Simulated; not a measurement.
# Au2O: results and run times by method

Au2O has 3 atoms, and is taken here with a charge of −1 and with spin multiplicity 2. A run at the PBE0-D4/def2-TZVPD level (126 basis functions) needed 10 s, on 2 threads of an Arm Neoverse V1.

Neighbour distances: Au–Au 2.99 Å, Au–O 1.94 Å. Single points, run with an electronic-structure code. Settings: def2-TZVPD (126 functions); unrestricted; core potential. Each one ran with 2 threads of an Arm Neoverse V1.

| Method | Energy (hartree) | Wall time | Notes |
| --- | --- | --- | --- |
| PBE-D4 | −346.75844 | 3.7 s | no search from other starts; started from an earlier run |
| r²SCAN-D4 | −346.82132 | 9.0 s | no search from other starts; started from an earlier run |
| PBE0-D4 | −346.63390 | 10 s |  |

No ratio to PBE-D4 is drawn for r²SCAN-D4 or PBE0-D4, because of different settings or a start from an earlier run. The highest filled level lies above zero in at least one run, where the extra charge is then held only by the finite basis.

The PBE0-D4 run was launched with `dft run in.yaml --threads 2 --pin off --events-out ev --progress --plain --max-ram 4352MiB`.

Times are wall-clock times, each measured once on a host shared with other jobs, which makes it rough. The times of the program are those of a development build of December 2026. Unless noted, its times include a search for a lower state from other starts. The results hold for the settings shown, and need not be converged.
